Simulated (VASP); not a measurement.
# Al7P8: results and run times by method

The system is a supercell of composition Al7P8 with a charge of −3 per cell. A run at the r²SCAN level (15 atoms, 4×4×4 k mesh) needed 22 min in VASP, with 1 MPI rank on an Intel Xeon (Emerald Rapids).

Cell: 15 atoms, edges of 7.787 Å, angles of 60°, 22.26 Å³ per atom. Single points with forces, stress and fields on a grid, run with VASP 6.6.1. Settings: a 4×4×4 k mesh; no spin polarisation.

| Method | Basis | Gap (eV) | Largest force (eV/Å) | Wall time | Hardware |
| --- | --- | --- | --- | --- | --- |
| PBE | PAW (Al, P), 400 eV | none | 47.788 | 9.3 min | 1 MPI rank, Intel Xeon |
| r²SCAN | PAW (Al, P), 440 eV | none | 48.143 | 22 min | 1 MPI rank, Intel Xeon (Emerald Rapids) |

No ratio is drawn from the two times, since the runs differ in hardware and settings. The forces show that the atoms are well away from equilibrium. The time of r²SCAN includes a first step with PBE, which took 5.8 min.

Each step of the r²SCAN run was launched with `mpirun -np 1 vasp_std > vasp.out`.

Each time is the wall time of a single run on a shared host, where other jobs can slow it. The results hold for the settings shown, and need not be converged.
